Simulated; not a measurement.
# InAlOF2 at 3 levels of theory: results, times and hardware

InAlOF2 has 5 atoms, and is taken here as neutral and with spin multiplicity 1. A run at the MP2/def2-TZVPP level (185 basis functions) took 3.3 s, on 1 thread of an AMD EPYC 9R45 (Zen 5).

Neighbour distances: In–Al 3.23 Å, In–F 2.31 Å, Al–F 1.76 Å, Al–O 1.60 Å. Single points, computed with an electronic-structure code. Settings: core potential. Hardware for each run: 1 thread of an AMD EPYC 9R45 (Zen 5).
- PBE0 (def2-TZVPD, 219 functions; also forces): 6.0 s; energy −707.40966 hartree, HOMO–LUMO gap 3.51 eV, dipole 10.58 D
- MP2 (def2-TZVPP, 185 functions; 12 frozen orbitals): 3.3 s; energy −706.27309 hartree, correlation energy −1.09621 hartree
- CCSD(T) (def2-SVP, 86 functions; 12 frozen orbitals): 4.5 s; energy −705.45726 hartree, correlation energy −0.72355 hartree

No ratio to PBE0/def2-TZVPD is drawn for MP2/def2-TZVPP or CCSD(T)/def2-SVP, since the runs differ in settings.

The MP2/def2-TZVPP run was launched with `dft run input.yaml --threads 1 --pin off --max-ram 2610MiB --events-out events.jsonl --progress --plain --runs-dir runs`.

Times are wall-clock times, each measured once on a host shared with other jobs, which makes it rough. The times of the program are those of a development build of December 2026. Unless noted, its times include a search for a lower state from other starts. Results belong to these settings; their convergence is not shown here.
